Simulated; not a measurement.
# How long does r²SCAN take for CH7AlBeSi?

CH7AlBeSi has 11 atoms, and is taken here as neutral and with spin multiplicity 1. A run at the r²SCAN-D4/def2-SVP level (94 basis functions) took 1.9 s, on 2 threads of an Arm Neoverse V1. Every run below took under ten seconds.

Neighbour distances include: Al–Si 2.75 Å, Si–C 1.87 Å, Al–C 2.03 Å, Be–Si 2.22 Å. Single points, computed with an electronic-structure code. Each one ran with 2 threads of an Arm Neoverse V1.
- r²SCAN-D4 (def2-SVP, 94 functions; no search from other starts): 1.9 s; energy −588.60816 hartree
- HF (STO-3G, 35 functions): 0.14 s; energy −580.48583 hartree

No cost ratio is given, since the runs differ in settings.

The r²SCAN-D4/def2-SVP run was launched with `dft run input.yaml --threads 2 --pin off --max-ram 4350MiB --events-out events.jsonl --progress --plain --runs-dir runs`.

Each time is the wall time of a single run on a host shared with other jobs, which makes it rough. The times of the program are those of a development build of December 2026. Unless noted, its times include a search for a lower state from other starts. The results hold for the settings shown, and need not be converged.
